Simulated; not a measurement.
# Ga31AlP32: results and run times by method

The system is a supercell of composition Ga31AlP32 with a charge of +1 per cell. A run at the HSE06 level (64 atoms, 1×1×1 shifted k mesh) took 46 s, on one NVIDIA GB200 GPU and 8 threads of an Arm Neoverse V2. Every run below took under a minute.

Cell: 64 atoms, edges of 10.877 Å, angles of 90°, 20.11 Å³ per atom. Single points with forces, populations and analysis of states, computed with an electronic-structure code. Settings: a 1×1×1 shifted k mesh; spin-polarised; symmetry off. Each run used one NVIDIA GB200 GPU and 8 threads of an Arm Neoverse V2.
- r²SCAN (plane waves to 500 eV with PAW): 6.0 s; gap 0.03 eV, largest force 0.045 eV/Å, net moment 0.93 μB
- HSE06 (plane waves to 420 eV with PAW): 46 s; largest force 0.112 eV/Å

No cost ratio is given, since the runs differ in settings. At one k point in this cell, the results of HSE06 may be off.

The HSE06 run was launched with `dft run in.yaml --threads 8 --pin off --max-ram 118750MiB --runs-dir r --events-out ev --progress --plain --backend cuda --devices 0, --max-vram 170GiB`.

Each time is the wall time of a single run on a shared host, where other jobs can slow it. Other jobs may have used the GPU too. The times of the program are those of a development build of December 2026. With spin, its times can include a search for a lower state. Gaps lie between the cell's highest filled and lowest empty level on the k mesh. The results hold for the settings shown, and need not be converged.
